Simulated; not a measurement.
Timings for C3H4F2: PBE, CCSD(T) and more

C3H4F2 (SMILES FC1(F)CC1) has 9 atoms, and is taken here as neutral and with spin multiplicity 3, which need not be its ground state. A run at the CCSD(T)/cc-pVDZ level (90 basis functions) finished in 2.7 min, on 1 thread of an Arm Neoverse V2.

Neighbour distances: C–F 1.34 Å, C–C 1.47 to 1.54 Å, C–H 1.08 Å. Single points, run with an electronic-structure code. Settings: cc-pVDZ (90 functions); unrestricted. Hardware for each run: 1 thread of an Arm Neoverse V2.

Method   Energy (hartree)  Correlation energy (hartree)  Wall time  Notes
PBE      −315.76575        –                             17 s
SVWN5    −313.75638        –                             9.6 s
r²SCAN   −315.94886        –                             44 s
HF       −314.44432        –                             17 s
B3LYP    −316.08693        –                             19 s
HSE06    −315.75044        –                             26 s
PBE0     −315.76425        –                             21 s
B2PLYP   −315.80032        –                             26 s       5 frozen orbitals
MP2      −315.24190        −0.79758                      14 s       5 frozen orbitals
RPA@PBE  −315.62266        −1.23341                      40 s       5 frozen orbitals
CCSD(T)  −315.29485        −0.85053                      2.7 min    5 frozen orbitals

No ratio to PBE is drawn for the higher levels, because of different settings or searches for a lower state. MP2 gives 94 % of the correlation energy of CCSD(T).

The CCSD(T) run was launched with:
    dft run job.yaml --threads 1 --pin off --max-ram 2610MiB --events-out events.jsonl --progress --plain --runs-dir runs

Times are wall-clock times, each measured once on a host shared with other jobs, which makes it rough. The times of the program are those of a development build of December 2026. Unless noted, its times include a search for a lower state from other starts. The results hold for the settings shown, and need not be converged.
